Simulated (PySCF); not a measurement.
# Timings for C5H10BClS: ωB97X-D and PBE0

C5H10BClS (SMILES C#CC[S+](C)[BH-](C)Cl) has 18 atoms, and is taken here as neutral and with spin multiplicity 1. An NMR calculation at the PBE0/pcSseg-1 level (200 basis functions) finished in 48 s in PySCF, on 1 thread of an Arm Neoverse V2.

Neighbour distances include: C–S 1.81 to 1.84 Å, B–Cl 1.83 Å, B–S 2.06 Å, C–C 1.20 to 1.44 Å. NMR calculations, run with PySCF 2.14.0 (with in-house routines). Settings: density fitting. Each one ran with 1 thread of an Arm Neoverse V2.
- PBE0 (pcSseg-1, 200 functions; also field gradients and fields on a grid): 48 s; mean C shielding 143.1 ppm, mean H shielding 29.64 ppm, HOMO–LUMO gap 6.96 eV
- ωB97X-D (def2-SVPD, 254 functions; continuum solvent, benzene): 68 s; mean C shielding 155.6 ppm, mean H shielding 29.78 ppm, HOMO–LUMO gap 10.79 eV

No ratio is drawn from the two times, since the runs differ in settings.

Each time is the wall time of a single run on a host shared with other jobs, which makes it rough. Results belong to these settings; their convergence is not shown here.
